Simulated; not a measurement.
# Timings for C5H7NSe: r²SCAN, CCSD(T) and more

C5H7NSe (SMILES Cc1[se]ccc1N) has 14 atoms, and is taken here as neutral and with spin multiplicity 1. A run at the CCSD(T)/def2-SVP level (151 basis functions) finished in 4.3 min, on 2 threads of an AMD EPYC (Zen 3). Every run below took under five minutes.

Neighbour distances include: C–Se 1.87 to 1.89 Å, C–N 1.40 Å, C–C 1.36 to 1.50 Å, N–H 1.02 Å. Single points, run with an electronic-structure code. Hardware for each run: 2 threads of an AMD EPYC (Zen 3).
- MP2 (def2-TZVPP, 332 functions; 15 frozen orbitals): 89 s; energy −2649.07195 hartree, correlation energy −1.30144 hartree
- CCSD(T) (def2-SVP, 151 functions; 15 frozen orbitals): 4.3 min; energy −2648.35692 hartree, correlation energy −1.16108 hartree

No cost ratio is given, since the runs differ in settings.

Another geometry was used too. Neighbour distances include: C–Se 1.85 to 1.88 Å, C–N 1.39 Å, C–C 1.35 to 1.50 Å, N–H 1.01 Å. Single point, run with an electronic-structure code. Settings: def2-SVP (151 functions); no search from other starts. r²SCAN-D4 took 11 s on 2 threads of an AMD EPYC (Zen 3). Result: energy −2650.40980 hartree, HOMO–LUMO gap 3.82 eV.

The CCSD(T)/def2-SVP run was launched with `dft run input.yaml --threads 2 --pin off --max-ram 5220MiB --events-out events.jsonl --progress --plain --runs-dir runs`.

Each time is the wall time of a single run on a shared host, where other jobs can slow it. The program was a development build of December 2026, and later builds may differ in speed. Unless noted, its times include a search for a lower state from other starts. The results hold for the settings shown, and need not be converged.
